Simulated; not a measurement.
# The cost of calculations on Hf30SiO64

The system is a supercell of composition Hf30SiO64 with a charge of −4 per cell. A run at the HSE06 level (95 atoms, 1×1×1 k mesh) needed 23 s, on one NVIDIA H100 GPU and 4 threads of an AMD EPYC 7R13 (Zen 3). Every run below took under a minute.

Cell: 95 atoms, edges of 10.323, 10.425 and 10.705 Å, angles of 90°, 99.7° and 90°, 11.96 Å³ per atom. Single points with forces, computed with an electronic-structure code. Settings: no spin polarisation. Each one ran with one NVIDIA H100 GPU and 4 threads of an AMD EPYC 7R13 (Zen 3).
- PBE (plane waves to 420 eV with PAW (an earlier set); 1×1×1 shifted mesh): 3.7 s; gap 4.22 eV, largest force 0.034 eV/Å
- r²SCAN (plane waves to 500 eV with PAW (an earlier set); 1×1×1 mesh): 3.1 s; gap 4.54 eV, largest force 0.481 eV/Å
- HSE06 (plane waves to 420 eV with PAW (an earlier set); 1×1×1 mesh): 23 s; gap 5.63 eV, largest force 0.667 eV/Å

No ratio to PBE is drawn for r²SCAN or HSE06, since the runs differ in settings.

Each time is the wall time of a single run on a shared host, where other jobs can slow it. Other jobs may have used the GPU too. The times of the program are those of a development build of December 2026. Gaps lie between the cell's highest filled and lowest empty level on the k mesh. The results hold for the settings shown, and need not be converged.
